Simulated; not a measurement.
# How long does CCSD(T) take for C4H6S2Si?

C4H6S2Si (SMILES SC1=CC=C(S)[SiH2]1) has 13 atoms, and is taken here as neutral and with spin multiplicity 1. A run at the CCSD(T)/def2-SVP level (140 basis functions) finished in 14 s, on 2 threads of an Intel Xeon 6975P-C (Granite Rapids). Every run below took under a minute.

Neighbour distances include: C–S 1.75 to 1.76 Å, Si–C 1.89 Å, C–C 1.36 to 1.48 Å, S–H 1.35 to 1.36 Å. Single points, run with an electronic-structure code. Each run used 2 threads of an Intel Xeon 6975P-C (Granite Rapids).

| Method | Basis | Energy (hartree) | Correlation energy (hartree) | Wall time | Notes |
| --- | --- | --- | --- | --- | --- |
| MP2 | def2-TZVPP (334 functions) | −1240.10889 | −1.10125 | 12 s | 19 frozen orbitals |
| CCSD(T) | def2-SVP (140 functions) | −1239.44288 | −0.98572 | 14 s | 19 frozen orbitals |

No ratio is drawn from the two times, since the runs differ in settings.

Another geometry was used too. Neighbour distances include: C–S 1.75 Å, Si–C 1.89 to 1.90 Å, C–C 1.35 to 1.44 Å, S–H 1.33 to 1.34 Å. Single point, computed with an electronic-structure code. Settings: def2-SVP (140 functions); no search from other starts. r²SCAN-D4 took 1.9 s on 2 threads of an Intel Xeon 6975P-C (Granite Rapids). Result: energy −1241.24877 hartree, HOMO–LUMO gap 2.43 eV.

The CCSD(T)/def2-SVP run was launched with `dft run input.yaml --threads 2 --pin off --max-ram 5220MiB --events-out events.jsonl --progress --plain --runs-dir runs`.

Each time is the wall time of a single run on a shared host, where other jobs can slow it. The program was a development build of December 2026, and later builds may differ in speed. Unless noted, its times include a search for a lower state from other starts. Results belong to these settings; their convergence is not shown here.
